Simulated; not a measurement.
# SiAs: results and run times by method

SiAs has 2 atoms, and is taken here with a charge of +1 and with spin multiplicity 1. A run at the full CI/cc-pVDZ level (45 basis functions) took 19 s, on one NVIDIA H100 GPU and 2 threads of an AMD EPYC 7R13 (Zen 3). Every run below took under five minutes.

Neighbour distances: Si–As 1.86 Å. The geometry need not be a minimum. Single points, computed with an electronic-structure code.

| Method | Basis | Energy (hartree) | Correlation energy (hartree) | HOMO–LUMO gap (eV) | Wall time | Hardware | Notes |
| --- | --- | --- | --- | --- | --- | --- | --- |
| PBE | 6-31G (42 functions) | −2524.02491 | – | – | 3.8 s | 1 thread, Intel Xeon Platinum 8488C (Sapphire Rapids) | unrestricted |
| r²SCAN | 6-31G (42 functions) | −2524.45320 | – | – | 10 s | 1 thread, Intel Xeon Platinum 8488C (Sapphire Rapids) | unrestricted; also forces |
| HF | def2-SVP (50 functions) | −2522.29563 | – | 7.04 | 1.3 s | 1 thread, Intel Xeon Platinum 8488C (Sapphire Rapids) | also forces |
| HSE06 | cc-pVDZ (45 functions) | −2524.48302 | – | – | 13 s | 1 thread, Arm Neoverse V2 | unrestricted |
| PBE0 | 6-31G (42 functions) | −2524.09739 | – | – | 0.72 s | 1 thread, Intel Xeon Platinum 8488C (Sapphire Rapids) |  |
| ωB97M-V | 6-31G (42 functions) | −2524.35916 | – | – | 16 s | 1 thread, Intel Xeon Platinum 8488C (Sapphire Rapids) | unrestricted; also forces |
| B2PLYP | 6-31G (42 functions) | −2523.94441 | – | – | 6.5 s | 1 thread, Intel Xeon Platinum 8488C (Sapphire Rapids) | 19 frozen orbitals; unrestricted |
| MP2 | cc-pVDZ (45 functions) | −2522.81535 | −0.12665 | – | 2.1 s | 1 thread, Arm Neoverse V2 | 19 frozen orbitals; unrestricted; no search from other starts; also forces |
| RPA@PBE | 6-31G (42 functions) | −2522.45676 | −0.18469 | – | 6.0 s | 1 thread, Intel Xeon Platinum 8488C (Sapphire Rapids) | 19 frozen orbitals; unrestricted |
| MRCISD+Q(2,2) | 6-31G (42 functions) | −2522.41700 | – | – | 2.9 s | 1 thread, Intel Xeon Platinum 8488C (Sapphire Rapids) | frozen core |
| SC-NEVPT2(2,2) | 6-31G (42 functions) | −2522.39743 | – | – | 2.9 s | 1 thread, Intel Xeon Platinum 8488C (Sapphire Rapids) | frozen core |
| CCSD(T) | 6-31G (42 functions) | −2522.41811 | −0.15401 | – | 1.8 s | 1 thread, Intel Xeon Platinum 8488C (Sapphire Rapids) | 19 frozen orbitals; also forces |
| BCCD(T) | 6-31G (42 functions) | −2522.41822 | −0.15411 | – | 1.7 s | 1 thread, Intel Xeon Platinum 8488C (Sapphire Rapids) | 19 frozen orbitals |
| CCSDT(Q) | 6-31G (42 functions) | −2522.42030 | −0.15618 | – | 2.6 s | 1 thread, Intel Xeon Platinum 8488C (Sapphire Rapids) | 19 frozen orbitals |
| CCSDTQ | 6-31G (42 functions) | −2522.41994 | −0.15582 | – | 12 s | 1 thread, Intel Xeon Platinum 8488C (Sapphire Rapids) | 19 frozen orbitals |
| full CI | 6-31G (42 functions) | −2522.42018 | – | – | 1.8 min | 1 thread, Intel Xeon Platinum 8488C (Sapphire Rapids) | 19 frozen orbitals |

On like hardware and at like settings, BCCD(T)/6-31G took about 0.59 times as long as MRCISD+Q(2,2)/6-31G, CCSDTQ/6-31G about 4.1 times and full CI/6-31G about 36 times. A ratio under one can come from fewer iterations or a quieter host. No ratio to MRCISD+Q(2,2)/6-31G is drawn for CCSD(T)/6-31G, since the runs differ in settings. ⟨S²⟩ of the unrestricted determinant reaches 1.05, against 0.00 for a pure spin state. CCSDTQ/6-31G lies 1.83 millihartree below CCSD(T)/6-31G.

Another geometry was used too. Neighbour distances: Si–As 2.32 Å. Single points, run with an electronic-structure code. Settings: cc-pVDZ (45 functions).

| Method | Energy (hartree) | Wall time | Hardware | Notes |
| --- | --- | --- | --- | --- |
| PBE | −2524.46992 | 8.5 s | 1 thread, AMD EPYC 7R13 (Zen 3) | unrestricted |
| full CI | −2522.91799 | 19 s | 1 × NVIDIA H100 + 2 threads, AMD EPYC 7R13 (Zen 3) | 19 frozen orbitals |

No cost ratio is given, since the runs differ in hardware and settings. ⟨S²⟩ of the unrestricted determinant reaches 1.00, against 0.00 for a pure spin state.

The full CI/cc-pVDZ run was launched with `dft run in.yaml --threads 2 --pin off --events-out ev --progress --plain --max-ram 24576MiB --backend cuda --devices 0, --max-vram 18GiB`.

Each time is the wall time of a single run on a shared host, where other jobs can slow it. Other jobs may have used the GPU too. The times of the program are those of a development build of December 2026. Unless noted, its times include a search for a lower state from other starts. Results belong to these settings; their convergence is not shown here.
